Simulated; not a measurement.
# What SVWN5 and B97M-V cost for C2H7FSi2

C2H7FSi2 has 12 atoms, and is taken here with a charge of −1 and with spin multiplicity 2. A run at the B97M-V/pcseg-2 level (256 basis functions) took 63 s, on 4 threads of an Arm Neoverse V1. Every run below took under five minutes.

Neighbour distances include: Si–C 1.86 to 1.87 Å, C–F 1.34 Å, C–C 1.33 Å, Si–H 1.48 to 1.49 Å. Single points, computed with an electronic-structure code. Settings: unrestricted. Each run used 4 threads of an Arm Neoverse V1.

| Method | Basis | Energy (hartree) | Wall time |
| --- | --- | --- | --- |
| SVWN5 | def2-TZVP (209 functions) | −755.56659 | 8.5 s |
| B97M-V | pcseg-2 (256 functions) | −759.08547 | 63 s |

No ratio is drawn from the two times, since the runs differ in settings.

The B97M-V/pcseg-2 run was launched with `dft run in.yaml --threads 4 --pin off --events-out ev --progress --plain --max-ram 10444MiB`.

Times are wall-clock times, each measured once on a host shared with other jobs, which makes it rough. The times of the program are those of a development build of December 2026. Unless noted, its times include a search for a lower state from other starts. The results hold for the settings shown, and need not be converged.
